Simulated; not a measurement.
# How long does r²SCAN take for SnSe2?

The system is a crystal of composition SnSe2. A run at the r²SCAN level (6 atoms, 12×12×2 k mesh) finished in 19 s, on 1 thread of an AMD EPYC 9R45 (Zen 5). Every run below took under five minutes.

Cell: 6 atoms, space group P6_3mc, edges of 3.871, 3.871 and 14.053 Å, angles of 90°, 90° and 120°, 30.40 Å³ per atom. Single points with forces and stress, computed with an electronic-structure code. Settings: a 12×12×2 k mesh; no spin polarisation. Hardware for each run: 1 thread of an AMD EPYC 9R45 (Zen 5).
- PBE (plane waves to 420 eV with PAW; also bands on a path, DOS, Bader charges, populations and fields on a grid): 89 s; gap 0.67 eV, pressure 0.0 GPa, largest force 0.002 eV/Å
- r²SCAN (plane waves to 500 eV with PAW): 19 s; gap 0.93 eV, pressure −1.8 GPa, largest force 0.271 eV/Å

No cost ratio is given, since the runs differ in settings.

The r²SCAN run was launched with `dft run input.yaml --threads 1 --pin off --max-ram 2560MiB --backend cpu --events-out ev --progress --plain --runs-dir out`.

Times are wall-clock times, each measured once on a host shared with other jobs, which makes it rough. The times of the program are those of a development build of December 2026. Gaps are read on the k mesh, which can miss the band edges. Results belong to these settings; their convergence is not shown here.
